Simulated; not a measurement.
# Timings for CH4Pt: PBE, PBE0 and more

CH4Pt (SMILES [CH3][PtH+]) has 6 atoms, and is taken here with a charge of +1 and with spin multiplicity 2. A run at the PBE0-D4/def2-SVP level (66 basis functions) finished in 6.4 s, on 4 threads of an AMD EPYC (Zen 3). Every run below took under a minute.

Neighbour distances: Pt–C 2.01 Å, Pt–H 1.52 Å, C–H 1.09 to 1.10 Å. Single points, run with an electronic-structure code. Settings: unrestricted; core potential. Each one ran with 4 threads of an AMD EPYC (Zen 3).

| Method | Basis | Energy (hartree) | Wall time | Notes |
| --- | --- | --- | --- | --- |
| LDA | def2-TZVPP | −158.94718 | 13 s |  |
| PBE-D4 | def2-TZVPP | −159.51683 | 13 s |  |
| r²SCAN-D4 | def2-TZVPP | −159.55850 | 18 s |  |
| B3LYP-D4 | def2-TZVPP | −159.57955 | 17 s |  |
| PBE0-D4 | def2-SVP (66 functions) | −159.41397 | 6.4 s |  |
| ωB97M-V | def2-TZVPP | −159.39674 | 51 s |  |
| B2PLYP | def2-TZVPP | −159.34523 | 25 s | 1 frozen orbital |

No ratio to PBE-D4/def2-TZVPP is drawn for the higher levels, because of different settings or searches for a lower state.

The PBE0-D4/def2-SVP run was launched with `dft run input.yaml --threads 4 --pin off --max-ram 10240MiB --backend cpu --events-out ev --progress --plain --runs-dir out`.

Times are wall-clock times, each measured once on a shared host, where other jobs can slow it. The program was a development build of December 2026, and later builds may differ in speed. Unless noted, its times include a search for a lower state from other starts. Results belong to these settings; their convergence is not shown here.
